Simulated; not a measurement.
# The cost of calculations on VOF3

The system is a periodic cell of composition VOF3. A run at the r²SCAN level (20 atoms, 4×4×2 k mesh) finished in 1.7 min, on 1 thread of an Intel Xeon 6975P-C (Granite Rapids).

Cell: 20 atoms, space group P1, edges of 5.421, 5.592 and 9.562 Å, angles of 89.3°, 89.9° and 86.6°, 14.47 Å³ per atom. Single points with forces, stress, populations and field gradients, computed with an electronic-structure code. Settings: a 4×4×2 k mesh; no spin polarisation. Hardware for each run: 1 thread of an Intel Xeon 6975P-C (Granite Rapids).

| Method | Basis | Gap (eV) | Pressure (GPa) | Largest force (eV/Å) | Wall time |
| --- | --- | --- | --- | --- | --- |
| PBE | PAW, 420 eV | 2.75 | −3.4 | 1.346 | 54 s |
| r²SCAN | PAW, 500 eV | 3.05 | −7.7 | 1.949 | 1.7 min |

No cost ratio is given, since the runs differ in settings. The forces show that the atoms are well away from equilibrium.

The r²SCAN run was launched with `dft run input.yaml --threads 1 --pin off --max-ram 2560MiB --backend cpu --events-out ev --progress --plain --runs-dir out`.

Times are wall-clock times, each measured once on a host shared with other jobs, which makes it rough. The times of the program are those of a development build of December 2026. Gaps are read on the k mesh, which can miss the band edges. The results hold for the settings shown, and need not be converged.
